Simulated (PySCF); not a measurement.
# The cost of calculations on Si3NH8

Si3NH8 has 12 atoms, and is taken here with a charge of −1 and with spin multiplicity 1. A run at the PBE0/6-31G** level (108 basis functions) needed 53 s in PySCF, on 1 thread of an Arm Neoverse V2.

Neighbour distances: Si–Si 2.49 Å, Si–N 1.68 to 1.82 Å, Si–H 1.47 to 1.52 Å. Single points with forces, computed with PySCF 2.14.0. Each run used 1 thread of an Arm Neoverse V2.
- r²SCAN (6-31G**, 108 functions): 96 s; energy −927.90385 hartree, HOMO–LUMO gap 3.57 eV
- HF (pcseg-1, 108 functions): 15 s; energy −925.83123 hartree, HOMO–LUMO gap 9.67 eV
- B3LYP (6-31G*, 88 functions; Cartesian functions): 41 s; energy −928.07818 hartree, HOMO–LUMO gap 4.53 eV
- PBE0 (6-31G**, 108 functions): 53 s; energy −927.57846 hartree, HOMO–LUMO gap 4.86 eV

With matching settings and hardware, PBE0/6-31G** took about 0.55 times as long as r²SCAN/6-31G**. A ratio under one can come from fewer iterations or a quieter host. No ratio to r²SCAN/6-31G** is drawn for B3LYP/6-31G*, since the runs differ in settings. The highest filled level lies above zero in at least one run, where the extra charge is then held only by the finite basis.

The PBE0/6-31G** run was launched with `OMP_NUM_THREADS=1 python input.py`.

Each time is the wall time of a single run on a host shared with other jobs, which makes it rough. Results belong to these settings; their convergence is not shown here.
